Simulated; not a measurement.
# The cost of calculations on Ca3Mg5O8

The system is a periodic cell of composition Ca3Mg5O8. A run at the r²SCAN level (64 atoms, 1×1×1 shifted k mesh) took 4.3 s, on one NVIDIA GB300 GPU and 8 threads of an Arm Neoverse V2.

Cell: 64 atoms, space group Pm, edges of 8.928 Å, angles of 90°, 11.12 Å³ per atom. Single point with forces, populations and analysis of states, run with an electronic-structure code. Settings: plane waves to 500 eV with PAW; a 1×1×1 shifted k mesh; no spin polarisation; symmetry off. r²SCAN took 4.3 s on one NVIDIA GB300 GPU and 8 threads of an Arm Neoverse V2. Result: gap 5.73 eV, largest force 0.148 eV/Å.

Starting cell: 64 atoms, space group P1, edges of 8.849 Å, angles of 90°, 10.83 Å³ per atom. Relaxation of the atoms and part of the cell, run with an electronic-structure code. Further output: populations. Settings: plane waves to 420 eV with PAW; a 1×1×1 shifted k mesh; no spin polarisation; symmetry off. PBEsol took 8.5 s on one NVIDIA GB300 GPU and 8 threads of an Arm Neoverse V2. Result: relaxed volume 11.12 Å³/atom, gap 4.95 eV.

The r²SCAN run was launched with `dft run in.yaml --threads 8 --pin off --max-ram 118750MiB --runs-dir r --events-out ev --progress --plain --backend cuda --devices 0,`.

Times are wall-clock times, each measured once on a shared host, where other jobs can slow it. Other jobs may have used the GPU too. The program was a development build of December 2026, and later builds may differ in speed. Gaps are read on the k mesh, which can miss the band edges. The 1×1×1 mesh is coarse, and a denser one would cost more. The results hold for the settings shown, and need not be converged.
